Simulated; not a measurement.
The cost of calculations on C5H12S

C5H12S has 18 atoms, and is taken here with a charge of +1 and with spin multiplicity 2. A run at the CCSD(T)/def2-TZVPP level (365 basis functions) needed 91 s, on one NVIDIA H100 GPU and 2 threads of an AMD EPYC 7R13 (Zen 3). Every run below took under five minutes.

Neighbour distances: C–S 1.81 to 1.82 Å, C–C 1.52 Å, C–H 1.09 to 1.10 Å. Single points, run with an electronic-structure code. Settings: unrestricted. Each one ran with one NVIDIA H100 GPU and 2 threads of an AMD EPYC 7R13 (Zen 3).

Method     Basis                       Energy (hartree)  Correlation energy (hartree)  Wall time  Notes
PBE-D4     def2-TZVPP (365 functions)  −595.29565        –                             6.0 s
r²SCAN-D4  def2-TZVPP (365 functions)  −595.58997        –                             5.5 s
B3LYP-D4   def2-TZVPP (365 functions)  −595.78625        –                             11 s
PBE0-D4    def2-TZVPP (365 functions)  −595.36412        –                             7.0 s
ωB97M-V    def2-TZVPP (365 functions)  −595.58922        –                             11 s
B2PLYP     def2-TZVPP (365 functions)  −595.41288        –                             10 s       10 frozen orbitals
MP2        def2-QZVPP (715 functions)  −594.78838        −1.08955                      12 s       10 frozen orbitals
CCSD(T)    def2-TZVPP (365 functions)  −594.82157        −1.14353                      91 s       10 frozen orbitals

No ratio to PBE-D4/def2-TZVPP is drawn for the higher levels, because of different settings or searches for a lower state.

The CCSD(T)/def2-TZVPP run was launched with:
    dft run in.yaml --threads 2 --pin off --events-out ev --progress --plain --max-ram 32768MiB --backend cuda --devices 0, --max-vram 18GiB

Times are wall-clock times, each measured once on a host shared with other jobs, which makes it rough. Other jobs may have used the GPU too. The times of the program are those of a development build of December 2026. Unless noted, its times include a search for a lower state from other starts. Results belong to these settings; their convergence is not shown here.
